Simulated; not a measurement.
How long does CCSD(T) take for CH8BNOSi?

CH8BNOSi has 13 atoms, and is taken here as neutral and with spin multiplicity 1. A run at the CCSD(T)/def2-TZVPP level (278 basis functions) finished in 3.3 min, on 4 threads of an Arm Neoverse V2. Every run below took under five minutes.

Neighbour distances include: Si–O 1.64 Å, Si–N 1.82 Å, Si–C 1.81 Å, B–Si 2.34 Å. Single points, computed with an electronic-structure code. Each run used 4 threads of an Arm Neoverse V2.

Method     Basis                       Energy (hartree)  Correlation energy (hartree)  HOMO–LUMO gap (eV)  Dipole (D)  Wall time  Notes
PBE-D4     def2-TZVPP (278 functions)  −487.02173        –                             5.47                4.21        2.6 s      also forces
r²SCAN-D4  def2-TZVPP (278 functions)  −487.28275        –                             6.32                4.28        4.9 s      also forces
PBE0-D4    def2-TZVPP (278 functions)  −487.07190        –                             7.53                –           3.0 s
ωB97M-V    def2-TZVPP (278 functions)  −487.31105        –                             11.18               4.34        12 s       also forces
ωB97X-V    def2-TZVPP (278 functions)  −487.31282        –                             11.77               –           8.0 s
B2PLYP     def2-TZVPP (278 functions)  −487.13614        –                             –                   –           5.5 s      9 frozen orbitals
MP2        def2-QZVPP (538 functions)  −486.58298        −0.93641                      –                   –           26 s       9 frozen orbitals
CCSD(T)    def2-TZVPP (278 functions)  −486.57932        −0.95150                      –                   –           3.3 min    9 frozen orbitals

With matching settings and hardware, r²SCAN-D4/def2-TZVPP took about 1.9 times as long as PBE-D4/def2-TZVPP, and ωB97M-V/def2-TZVPP about 4.4 times. No ratio to PBE-D4/def2-TZVPP is drawn for the other higher levels, since the runs differ in settings.

The CCSD(T)/def2-TZVPP run was launched with:
    dft run in.yaml --threads 4 --pin off --events-out ev --progress --plain --max-ram 10444MiB

Each time is the wall time of a single run on a shared host, where other jobs can slow it. The times of the program are those of a development build of December 2026. Unless noted, its times include a search for a lower state from other starts. Results belong to these settings; their convergence is not shown here.
